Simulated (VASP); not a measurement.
# Timings for LiScSe2: PBE and PBE0

The system is a crystal of composition LiScSe2. A run at the PBE0 level (4 atoms, 4×4×4 k mesh) finished in 5.2 min in VASP, on one NVIDIA H100 GPU and 1 MPI rank on an Intel Xeon Platinum 8481C (Sapphire Rapids).

Cell: 4 atoms, space group P-4m2, edges of 4.209, 4.209 and 6.029 Å, angles of 90°, 26.70 Å³ per atom. Single points with forces, stress and fields on a grid, computed with VASP 6.6.1. Settings: plane waves to 520 eV with PAW (Li_sv, Sc_sv, Se); no spin polarisation.
- PBE (6×6×6 mesh): 69 s with 1 MPI rank on an Intel Xeon Platinum 8488C (Sapphire Rapids); gap 2.41 eV, largest force 0.023 eV/Å
- PBE0 (4×4×4 mesh): 5.2 min on one NVIDIA H100 GPU and 1 MPI rank on an Intel Xeon Platinum 8481C (Sapphire Rapids); gap 4.08 eV, largest force 0.046 eV/Å

No cost ratio is given, since the runs differ in hardware and settings. The time of PBE0 includes a first step with PBE, which took 19 s.

Each step of the PBE0 run was launched with `mpirun -np 1 vasp_std > vasp.out`.

Each time is the wall time of a single run on a host shared with other jobs, which makes it rough. Other jobs may have used the GPU too. Gaps are read on the k mesh, which can miss the band edges. The results hold for the settings shown, and need not be converged.
